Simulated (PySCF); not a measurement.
# C5H11F2S2: results and run times by method

C5H11F2S2 has 20 atoms, and is taken here with a charge of −1 and with spin multiplicity 1. An NMR calculation at the PBE0/pcSseg-1 level (222 basis functions) finished in 66 s in PySCF, on 1 thread of an Arm Neoverse V1. Every run below took under five minutes.

Neighbour distances include: C–S 1.75 to 1.84 Å, C–C 1.34 to 1.52 Å, S–H 1.40 Å, F–H 1.02 Å. No bond of normal length joins C5H10S2, F and HF, which come within 1.32 Å. TDDFT calculation with polarisability, run with PySCF 2.14.0 (with in-house routines). Settings: STO-3G (64 functions); density fitting; continuum solvent, dimethylsulfoxide. CAM-B3LYP (1 singlet and 2 triplets) took 18 s on 1 thread of an Arm Neoverse V1. Result: lowest singlet excitation 4.68 eV, HOMO–LUMO gap 7.23 eV.

The geometry is the same as above. NMR calculation with field gradients, computed with PySCF 2.14.0 (with in-house routines). Settings: pcSseg-1 (222 functions); density fitting. PBE0 took 66 s on 1 thread of an Arm Neoverse V1. Result: mean C shielding 114.9 ppm, mean H shielding 27.29 ppm, HOMO–LUMO gap 5.70 eV.

Each time is the wall time of a single run on a host shared with other jobs, which makes it rough. The results hold for the settings shown, and need not be converged.
